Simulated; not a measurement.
# Timings for YPt2Al2: PBEsol and r²SCAN

The system is a crystal of composition YPt2Al2. A relaxation of cell and atoms at the r²SCAN level (5 atoms, 8×8×8 k mesh) needed 33 s, on 1 thread of an AMD EPYC 9R45 (Zen 5). Every run below took under five minutes.

Starting cell: 5 atoms, space group I4/mmm, edges of 5.794 Å, angles of 138.5°, 138.5° and 60.1°, 16.88 Å³ per atom. Relaxation of cell and atoms, run with an electronic-structure code. Settings: plane waves to 500 eV with PAW; an 8×8×8 k mesh; no spin polarisation. r²SCAN took 33 s on 1 thread of an AMD EPYC 9R45 (Zen 5). Result: relaxed volume 18.29 Å³/atom, no gap.

Starting cell: 5 atoms, space group I4/mmm, edges of 5.774 Å, angles of 138.7°, 138.7° and 59.9°, 16.63 Å³ per atom. Relaxation of cell and atoms, run with an electronic-structure code. Settings: plane waves to 420 eV with PAW; an 8×8×8 k mesh; no spin polarisation. PBEsol took 1.9 min on 1 thread of an Arm Neoverse N1. Result: relaxed volume 17.84 Å³/atom, no gap.

The r²SCAN run was launched with `dft run input.yaml --threads 1 --pin off --max-ram 2560MiB --backend cpu --events-out ev --progress --plain --runs-dir out`.

Times are wall-clock times, each measured once on a shared host, where other jobs can slow it. The times of the program are those of a development build of December 2026. The results hold for the settings shown, and need not be converged.
